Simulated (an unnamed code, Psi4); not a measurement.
CH3CdF: results and run times by method

CH3CdF has 6 atoms, and is taken here with a charge of +1 and with spin multiplicity 2. A run at the CCSD(T)/def2-TZVPP level (160 basis functions) needed 6.4 min in the unnamed code, on 4 threads of an Arm Neoverse V1, building on an earlier run. Every run below took under ten minutes.

Neighbour distances: Cd–F 1.95 Å, Cd–C 2.08 Å, C–H 1.09 Å. Single points, computed with the unnamed code. Settings: unrestricted; core potential. Each run used 4 threads of an Arm Neoverse V1.

Method     Basis                       Energy (hartree)  Correlation energy (hartree)  Wall time  Notes
PBE-D4     def2-TZVP (120 functions)   −307.05728        –                             13 s       no search from other starts; started from an earlier run
r²SCAN-D4  def2-TZVP (120 functions)   −307.19549        –                             15 s       no search from other starts; started from an earlier run
PBE0-D4    def2-TZVP (120 functions)   −307.04715        –                             2.6 s
CCSD(T)    def2-TZVPP (160 functions)  −306.76164        −1.12138                      6.4 min    2 frozen orbitals; no search from other starts; started from an earlier run

No ratio to PBE-D4/def2-TZVP is drawn for r²SCAN-D4/def2-TZVP, PBE0-D4/def2-TZVP or CCSD(T)/def2-TZVPP, because of different settings or a start from an earlier run.

Neighbour distances: Cd–F 1.95 Å, Cd–C 2.08 Å, C–H 1.09 Å. Single point, run with Psi4 1.11. Settings: def2-TZVP (120 functions); unrestricted; core potential; B2PLYP (2 frozen orbitals). Result: energy −306.96157 hartree.

The geometry is the same as just above. Single points, run with the unnamed code. Settings: def2-TZVP (120 functions); unrestricted; core potential. Each one ran with 1 thread of an Arm Neoverse V1.

Method  Energy (hartree)  Correlation energy (hartree)  Wall time  Notes
HF      −305.63602        –                             13 s
MP2     −306.52975        −0.89373                      18 s       2 frozen orbitals

No cost ratio is given, because of searches for a lower state.

The CCSD(T)/def2-TZVPP run was launched with:
    dft run in.yaml --threads 4 --pin off --events-out ev --progress --plain --max-ram 3916MiB

Each time is the wall time of a single run on a host shared with other jobs, which makes it rough. The times of the unnamed code are those of a development build of December 2026. Unless noted, its times include a search for a lower state from other starts. Results belong to these settings; their convergence is not shown here.
